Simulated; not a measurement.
# Timings for TiZn36O36: PBE, HSE06 and more

The system is a supercell of composition TiZn36O36 with a charge of +2 per cell. A run at the HSE06 level (73 atoms, 1×1×1 k mesh) took 2.6 min, on 8 threads of an AMD EPYC 7R43 (Zen 3), building on an earlier run.

Cell: 73 atoms, edges of 9.840, 9.840 and 10.588 Å, angles of 90°, 90° and 120°, 12.16 Å³ per atom. Single points with forces, run with an electronic-structure code. Settings: no spin polarisation. Each one ran with 8 threads of an AMD EPYC 7R43 (Zen 3).

| Method | Basis | k mesh | Gap (eV) | Largest force (eV/Å) | Wall time | Notes |
| --- | --- | --- | --- | --- | --- | --- |
| PBE | PAW (an earlier set), 420 eV | 2×2×2 shifted | 0.26 | 0.155 | 81 s | started from an earlier run; also populations and analysis of states |
| r²SCAN | PAW (an earlier set), 500 eV | 2×2×2 shifted | 0.21 | 0.159 | 1.9 min |  |
| HSE06 | PAW (an earlier set), 420 eV | 1×1×1 | 1.71 | 0.748 | 2.6 min | started from an earlier run; also populations and analysis of states |

No ratio to PBE is drawn for r²SCAN or HSE06, since the runs differ in settings. At one k point in this cell, the results of HSE06 may be off.

The HSE06 run was launched with `dft run input.yaml --threads 8 --pin off --max-ram 19783MiB --backend cpu --events-out ev --progress --plain --runs-dir out`.

Times are wall-clock times, each measured once on a host shared with other jobs, which makes it rough. The program was a development build of December 2026, and later builds may differ in speed. Gaps lie between the cell's highest filled and lowest empty level on the k mesh. The 1×1×1 mesh is coarse, and a denser one would cost more. Results belong to these settings; their convergence is not shown here.
